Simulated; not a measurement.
# What r²SCAN and CCSD(T) cost for CH3FGa

CH3FGa has 6 atoms, and is taken here with a charge of −1 and with spin multiplicity 1. A run at the CCSD(T)/def2-SVPD level (105 basis functions) took 15 s, on 1 thread of an Intel Xeon Platinum 8259CL (Cascade Lake). Every run below took under a minute.

Neighbour distances: Ga–F 1.90 Å, Ga–C 2.09 Å, C–H 1.11 Å. Single points, run with an electronic-structure code. Each run used 1 thread of an Intel Xeon Platinum 8259CL (Cascade Lake).

| Method | Basis | Energy (hartree) | Correlation energy (hartree) | HOMO–LUMO gap (eV) | Wall time | Notes |
| --- | --- | --- | --- | --- | --- | --- |
| PBE0 | def2-TZVPD (158 functions) | −2064.33719 | – | 3.83 | 5.7 s | also forces |
| MP2 | def2-TZVPPD (182 functions) | −2063.07985 | −0.67458 | – | 6.9 s | 11 frozen orbitals |
| CCSD(T) | def2-SVPD (105 functions) | −2062.60686 | −0.61140 | – | 15 s | 11 frozen orbitals |

No ratio to PBE0/def2-TZVPD is drawn for MP2/def2-TZVPPD or CCSD(T)/def2-SVPD, since the runs differ in settings. The highest filled level lies above zero in at least one run, where the extra charge is then held only by the finite basis.

Another geometry was used too. Neighbour distances: Ga–F 1.97 Å, Ga–C 2.26 Å, C–H 1.11 Å. Single point, computed with an electronic-structure code. Settings: def2-SVPD (105 functions); no search from other starts. r²SCAN-D4 took 2.2 s on 1 thread of an Intel Xeon Platinum 8259CL (Cascade Lake). Result: energy −2064.25060 hartree, HOMO–LUMO gap 2.69 eV.

The highest filled level lies above zero in at least one run, where the extra charge is then held only by the finite basis.

The CCSD(T)/def2-SVPD run was launched with `dft run input.yaml --threads 1 --pin off --max-ram 2610MiB --events-out events.jsonl --progress --plain --runs-dir runs`.

Each time is the wall time of a single run on a shared host, where other jobs can slow it. The times of the program are those of a development build of December 2026. Unless noted, its times include a search for a lower state from other starts. Results belong to these settings; their convergence is not shown here.
